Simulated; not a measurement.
# Timings for C5H7LiO2: HF and r²SCAN

C5H7LiO2 (SMILES [CH2][C]1[CH][C](C)[O][Li][O]1.[H]) has 15 atoms, and is taken here as neutral and with spin multiplicity 3, which need not be its ground state. A run at the r²SCAN-D4/def2-SVP level (142 basis functions) needed 8.7 s, on 2 threads of an Arm Neoverse V2. Every run below took under ten seconds.

Neighbour distances: C–O 1.26 to 1.27 Å, C–C 1.40 to 1.52 Å, Li–O 1.70 to 1.75 Å, C–H 1.07 to 1.11 Å. No bond of normal length joins C5H6LiO2 and H, which come within 1.48 Å. Single points, computed with an electronic-structure code. Settings: unrestricted. Hardware for each run: 2 threads of an Arm Neoverse V2.

| Method | Basis | Energy (hartree) | Wall time | Notes |
| --- | --- | --- | --- | --- |
| r²SCAN-D4 | def2-SVP (142 functions) | −352.20214 | 8.7 s | no search from other starts |
| HF | STO-3G (47 functions) | −346.03596 | 1.5 s |  |

No cost ratio is given, since the runs differ in settings. ⟨S²⟩ of the unrestricted determinant reaches 2.37, against 2.00 for a pure spin state.

The r²SCAN-D4/def2-SVP run was launched with `dft run input.yaml --threads 2 --pin off --max-ram 6090MiB --events-out events.jsonl --progress --plain --runs-dir runs`.

Times are wall-clock times, each measured once on a shared host, where other jobs can slow it. The times of the program are those of a development build of December 2026. Unless noted, its times include a search for a lower state from other starts. Results belong to these settings; their convergence is not shown here.
